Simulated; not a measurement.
# Timings for NaP5: PBE and r²SCAN

The system is a periodic cell of composition NaP5. A run at the r²SCAN level (24 atoms, 3×5×5 k mesh) took 2.5 min, on 1 thread of an Arm Neoverse V2. Every run below took under five minutes.

Cell: 24 atoms, space group Pnma, edges of 10.993, 6.529 and 7.007 Å, angles of 90°, 20.95 Å³ per atom. Single points with forces, stress, populations and field gradients, run with an electronic-structure code. Settings: a 3×5×5 k mesh; no spin polarisation. Hardware for each run: 1 thread of an Arm Neoverse V2.

| Method | Basis | Gap (eV) | Pressure (GPa) | Largest force (eV/Å) | Wall time | Notes |
| --- | --- | --- | --- | --- | --- | --- |
| PBE | PAW, 420 eV | 1.41 | 1.8 | 0.376 | 88 s | also fields on a grid |
| r²SCAN | PAW, 500 eV | 1.67 | 0.5 | 0.113 | 2.5 min |  |

No cost ratio is given, since the runs differ in settings.

The r²SCAN run was launched with `dft run input.yaml --threads 1 --pin off --max-ram 2560MiB --backend cpu --events-out ev --progress --plain --runs-dir out`.

Times are wall-clock times, each measured once on a shared host, where other jobs can slow it. The times of the program are those of a development build of December 2026. Gaps are read on the k mesh, which can miss the band edges. The results hold for the settings shown, and need not be converged.
